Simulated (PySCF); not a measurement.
# What M06 and PBE0 cost for C5H7N2O

C5H7N2O (SMILES CC1C=CN=CN1[O-]) has 15 atoms, and is taken here with a charge of −1 and with spin multiplicity 1. An NMR calculation at the PBE0/pcSseg-1 level (171 basis functions) took 18 s in PySCF, on 1 thread of an Arm Neoverse V1.

Neighbour distances: N–O 1.31 Å, C–N 1.33 to 1.47 Å, C–C 1.36 to 1.53 Å, C–H 1.10 to 1.12 Å. NMR calculation, run with PySCF 2.14.0 (with in-house routines). Settings: pcSseg-1 (171 functions); density fitting. PBE0 took 18 s on 1 thread of an Arm Neoverse V1. Result: mean C shielding 89.4 ppm, mean H shielding 27.86 ppm, HOMO–LUMO gap 4.25 eV.

The geometry is the same as above. Single point, computed with PySCF 2.14.0 (with in-house routines). Settings: ma-def2-TZVP (322 functions); density fitting. M06 took 64 s on 1 thread of an Arm Neoverse V1. Result: energy −379.31634 hartree, HOMO–LUMO gap 2.13 eV.

Each time is the wall time of a single run on a host shared with other jobs, which makes it rough. Results belong to these settings; their convergence is not shown here.
